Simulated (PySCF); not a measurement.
# What HF and r²SCAN cost for C7H11O2Yb

C7H11O2Yb has 21 atoms, and is taken here with a charge of −1 and with spin multiplicity 1. A run at the r²SCAN level (212 basis functions) took 30 s in PySCF, on 4 threads of an Arm Neoverse V2, building on an earlier run.

Neighbour distances include: Yb–O 2.19 Å, Yb–C 2.87 to 2.88 Å, C–O 1.35 Å, C–C 1.41 to 1.42 Å. Single points with forces, run with PySCF 2.14.0. Settings: Yb lcecp-0-SVP with ECP60, C def2-SVP, H def2-SVP, O def2-SVP (212 functions); density fitting; 14 f electrons in the core, outside the multiplicity; started from an earlier run. Each run used 4 threads of an Arm Neoverse V2.

| Method | Energy (hartree) | HOMO–LUMO gap (eV) | Wall time |
| --- | --- | --- | --- |
| r²SCAN | −456.38649 | 3.88 | 30 s |
| HF | −453.57801 | 8.98 | 9.8 s |

No ratio is drawn from the two times, because of a start from an earlier run.

The r²SCAN run was launched with `OMP_NUM_THREADS=4 python run.py`.

Times are wall-clock times, each measured once on a shared host, where other jobs can slow it. The results hold for the settings shown, and need not be converged.
